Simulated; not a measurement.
# How long does r²SCAN take for SrIn31O48?

The system is a supercell of composition SrIn31O48 with a charge of +1 per cell. A run at the r²SCAN level (80 atoms, 1×1×1 k mesh) took 23 s, on 8 threads of an AMD EPYC 9R45 (Zen 5).

Cell: 80 atoms, edges of 10.289 Å, angles of 90°, 13.61 Å³ per atom. Single points with forces, run with an electronic-structure code. Settings: a 1×1×1 k mesh; spin-polarised; total moment held. Each one ran with 8 threads of an AMD EPYC 9R45 (Zen 5).
- PBE (plane waves to 420 eV with PAW (an earlier set); started from an earlier run): 3.3 s; gap 0.05 eV, largest force 0.016 eV/Å, net moment 2.00 μB
- r²SCAN (plane waves to 500 eV with PAW (an earlier set)): 23 s; gap 0.08 eV, largest force 0.252 eV/Å, net moment 2.00 μB

No ratio is drawn from the two times, since the runs differ in settings.

The r²SCAN run was launched with `dft run input.yaml --threads 8 --pin off --max-ram 19783MiB --backend cpu --events-out ev --progress --plain --runs-dir out`.

Times are wall-clock times, each measured once on a host shared with other jobs, which makes it rough. The program was a development build of December 2026, and later builds may differ in speed. With spin, its times can include a search for a lower state. Gaps lie between the cell's highest filled and lowest empty level on the k mesh. Results belong to these settings; their convergence is not shown here.
